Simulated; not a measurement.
# Timings for C5H6N2O2: r²SCAN, CCSD(T) and more

C5H6N2O2 (SMILES Cc1ncc(OC=O)[nH]1) has 15 atoms, and is taken here as neutral and with spin multiplicity 1. A run at the CCSD(T)/def2-SVP level (156 basis functions) took 68 s, on 4 threads of an Arm Neoverse V1. Every run below took under five minutes.

Neighbour distances include: C–O 1.20 to 1.37 Å, C–N 1.32 to 1.38 Å, C–C 1.38 to 1.49 Å, N–H 1.02 Å. Single points, run with an electronic-structure code. Each one ran with 4 threads of an Arm Neoverse V1.

| Method | Basis | Energy (hartree) | Correlation energy (hartree) | Wall time | Notes |
| --- | --- | --- | --- | --- | --- |
| MP2 | def2-TZVPP (363 functions) | −453.28479 | −1.65887 | 12 s | 9 frozen orbitals |
| CCSD(T) | def2-SVP (156 functions) | −452.54131 | −1.43443 | 68 s | 9 frozen orbitals |

No ratio is drawn from the two times, since the runs differ in settings.

Another geometry was used too. Neighbour distances include: C–O 1.20 to 1.37 Å, C–N 1.31 to 1.37 Å, C–C 1.37 to 1.48 Å, N–H 1.01 Å. Single point, run with an electronic-structure code. Settings: def2-SVP (156 functions); no search from other starts. r²SCAN-D4 took 2.3 s on 4 threads of an Arm Neoverse V1. Result: energy −453.51844 hartree.

The CCSD(T)/def2-SVP run was launched with `dft run input.yaml --threads 4 --pin off --max-ram 7830MiB --events-out events.jsonl --progress --plain --runs-dir runs`.

Times are wall-clock times, each measured once on a host shared with other jobs, which makes it rough. The times of the program are those of a development build of December 2026. Unless noted, its times include a search for a lower state from other starts. Results belong to these settings; their convergence is not shown here.
